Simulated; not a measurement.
# C3H7Cl at 2 levels of theory: results, times and hardware

C3H7Cl has 11 atoms, and is taken here as neutral and with spin multiplicity 3, which need not be its ground state. A run at the CCSD(T)/def2-SVP level (95 basis functions) took 14 s, on 2 threads of an Intel Xeon 6975P-C (Granite Rapids). Every run below took under a minute.

Neighbour distances: C–C 1.48 Å, Cl–H 1.66 Å, C–H 1.11 to 1.21 Å. Single points, computed with an electronic-structure code. Settings: unrestricted. Each run used 2 threads of an Intel Xeon 6975P-C (Granite Rapids).

| Method | Basis | Energy (hartree) | Correlation energy (hartree) | Wall time | Notes |
| --- | --- | --- | --- | --- | --- |
| MP2 | def2-TZVPP (233 functions) | −577.81524 | −0.68216 | 9.6 s | 8 frozen orbitals |
| CCSD(T) | def2-SVP (95 functions) | −577.46320 | −0.61423 | 14 s | 8 frozen orbitals |

No ratio is drawn from the two times, since the runs differ in settings.

The CCSD(T)/def2-SVP run was launched with `dft run input.yaml --threads 2 --pin off --max-ram 5220MiB --events-out events.jsonl --progress --plain --runs-dir runs`.

Each time is the wall time of a single run on a host shared with other jobs, which makes it rough. The times of the program are those of a development build of December 2026. Unless noted, its times include a search for a lower state from other starts. Results belong to these settings; their convergence is not shown here.
